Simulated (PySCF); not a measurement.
# C2H9NSi2: results and run times by method

C2H9NSi2 (SMILES C1N[SiH2]C[SiH2]1) has 14 atoms, and is taken here as neutral and with spin multiplicity 1. An NMR calculation at the B3LYP/pcSseg-1 level (144 basis functions) finished in 16 s in PySCF, on 1 thread of an Intel Xeon 6975P-C (Granite Rapids). Every run below took under a minute.

Neighbour distances include: Si–N 1.74 Å, Si–C 1.88 to 1.92 Å, C–N 1.45 Å, Si–H 1.50 Å. NMR calculations, run with PySCF 2.14.0 (with in-house routines). Settings: pcSseg-1 (144 functions); density fitting. Hardware for each run: 1 thread of an Intel Xeon 6975P-C (Granite Rapids).

| Method | Mean C shielding (ppm) | Mean H shielding (ppm) | HOMO–LUMO gap (eV) | Wall time |
| --- | --- | --- | --- | --- |
| LDA | 173.3 | 27.88 | 4.96 | 10 s |
| PBE | 172.8 | 28.40 | 5.09 | 13 s |
| B3LYP | 173.0 | 28.77 | 6.84 | 16 s |
| PBE0 | 178.8 | 28.61 | 7.29 | 15 s |
| mPW1PW91 | 177.9 | 28.69 | 7.35 | 14 s |

With matching settings and hardware, PBE0 took about 1.1 times as long as PBE.

Times are wall-clock times, each measured once on a host shared with other jobs, which makes it rough. Results belong to these settings; their convergence is not shown here.
